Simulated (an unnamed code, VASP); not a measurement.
# TaSn3: PBE and r²SCAN

The system is a crystal of composition TaSn3. A relaxation of cell and atoms at the r²SCAN level (4 atoms, 14×14×14 k mesh) finished in 2.8 min in the unnamed code, on 1 thread of an Intel Xeon 6975P-C (Granite Rapids).

Starting cell: 4 atoms, space group I4/mmm, edges of 5.727 Å, angles of 135.9°, 135.9° and 64.1°, 22.44 Å³ per atom. Relaxation of cell and atoms, run with the unnamed code. Settings: plane waves to 500 eV with PAW; a 14×14×14 k mesh; no spin polarisation. r²SCAN took 2.8 min on 1 thread of an Intel Xeon 6975P-C (Granite Rapids). Result: relaxed volume 22.50 Å³/atom, no gap.

Another cell: 4 atoms, space group I4/mmm, edges of 4.536, 4.536 and 5.976 Å, angles of 67.7°, 67.7° and 90°, 25.93 Å³ per atom. Single point with forces and stress, computed with VASP 6.6.1. Settings: plane waves to 520 eV with PAW (Sn_d, Ta_pv); a 4×4×4 shifted k mesh; no spin polarisation; PBE. Result: no gap, pressure −7.6 GPa.

A busy host probably lengthened the run of PBE.

The r²SCAN run was launched with `dft run input.yaml --threads 1 --pin off --max-ram 2560MiB --backend cpu --events-out ev --progress --plain --runs-dir out`.

Times are wall-clock times, each measured once on a host shared with other jobs, which makes it rough. The times of the unnamed code are those of a development build of December 2026. The results hold for the settings shown, and need not be converged.
